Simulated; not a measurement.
# Timings for C2H10Ge2O: HF and r²SCAN

C2H10Ge2O (SMILES C[O][GeH2][CH2][GeH3]) has 15 atoms, and is taken here as neutral and with spin multiplicity 1. A run at the r²SCAN-D4/def2-SVP level (156 basis functions) finished in 2.1 s, on 4 threads of an Arm Neoverse V1. Every run below took under ten seconds.

Neighbour distances include: Ge–O 1.77 Å, Ge–C 1.96 to 1.98 Å, C–O 1.41 Å, Ge–H 1.49 to 1.52 Å. Single points, run with an electronic-structure code. Each one ran with 4 threads of an Arm Neoverse V1.
- r²SCAN-D4 (def2-SVP, 156 functions; no search from other starts): 2.1 s; energy −4310.71238 hartree
- HF (STO-3G, 61 functions): 0.32 s; energy −4258.03891 hartree

No ratio is drawn from the two times, since the runs differ in settings.

The r²SCAN-D4/def2-SVP run was launched with `dft run input.yaml --threads 4 --pin off --max-ram 7830MiB --events-out events.jsonl --progress --plain --runs-dir runs`.

Times are wall-clock times, each measured once on a host shared with other jobs, which makes it rough. The times of the program are those of a development build of December 2026. Unless noted, its times include a search for a lower state from other starts. The results hold for the settings shown, and need not be converged.
